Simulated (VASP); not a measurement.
# CoGe at 3 levels of theory: results, times and hardware

The system is a crystal of composition CoGe. A relaxation of cell and atoms at the r²SCAN level (8 atoms, 8×8×8 k mesh) needed 1.8 h in VASP, with 1 MPI rank on an Intel Xeon.

Starting cell: 8 atoms, space group P2_13, edges of 4.579 Å, angles of 90°, 12.00 Å³ per atom. Relaxations of cell and atoms, run with VASP 6.6.1. Settings: an 8×8×8 k mesh; no spin polarisation.
- LDA (plane waves to 600 eV with PAW (Co, Ge_d)): 25 min with 1 MPI rank on an AMD EPYC (Zen 5); relaxed volume 11.61 Å³/atom, no gap
- PBEsol (plane waves to 600 eV with PAW (Co, Ge_d)): 34 min with 1 MPI rank on an AMD EPYC (Zen 5); relaxed volume 11.92 Å³/atom, no gap
- r²SCAN (plane waves to 660 eV with PAW (Co, Ge_d)): 1.8 h with 1 MPI rank on an Intel Xeon; relaxed volume 12.00 Å³/atom, no gap

No ratio to LDA is drawn for r²SCAN, since the runs differ in hardware and settings. The time of r²SCAN includes a first relaxation with PBE, which took 53 min.

Each step of the r²SCAN run was launched with `mpirun -np 1 vasp_std > vasp.out`.

Each time is the wall time of a single run on a shared host, where other jobs can slow it. Results belong to these settings; their convergence is not shown here.
